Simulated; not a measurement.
# The cost of calculations on CH5SSb

CH5SSb has 8 atoms, and is taken here as neutral and with spin multiplicity 3, which need not be its ground state. A run at the PBE0-D4/def2-TZVP level (148 basis functions) finished in 7.0 s, on 4 threads of an Arm Neoverse V1. Every run below took under ten seconds.

Neighbour distances: Sb–S 2.45 Å, C–S 1.83 Å, Sb–H 1.73 Å, C–H 1.10 Å. Single points, run with an electronic-structure code. Settings: def2-TZVP (148 functions); unrestricted; no search from other starts; core potential. Hardware for each run: 4 threads of an Arm Neoverse V1.
- PBE-D4 (started from an earlier run): 2.5 s; energy −679.22284 hartree
- r²SCAN-D4 (started from an earlier run): 6.5 s; energy −679.49103 hartree
- PBE0-D4: 7.0 s; energy −679.26883 hartree

No ratio to PBE-D4 is drawn for r²SCAN-D4 or PBE0-D4, because of different settings or a start from an earlier run.

The PBE0-D4 run was launched with `dft run in.yaml --threads 4 --pin off --events-out ev --progress --plain --max-ram 3916MiB`.

Times are wall-clock times, each measured once on a shared host, where other jobs can slow it. The times of the program are those of a development build of December 2026. The results hold for the settings shown, and need not be converged.
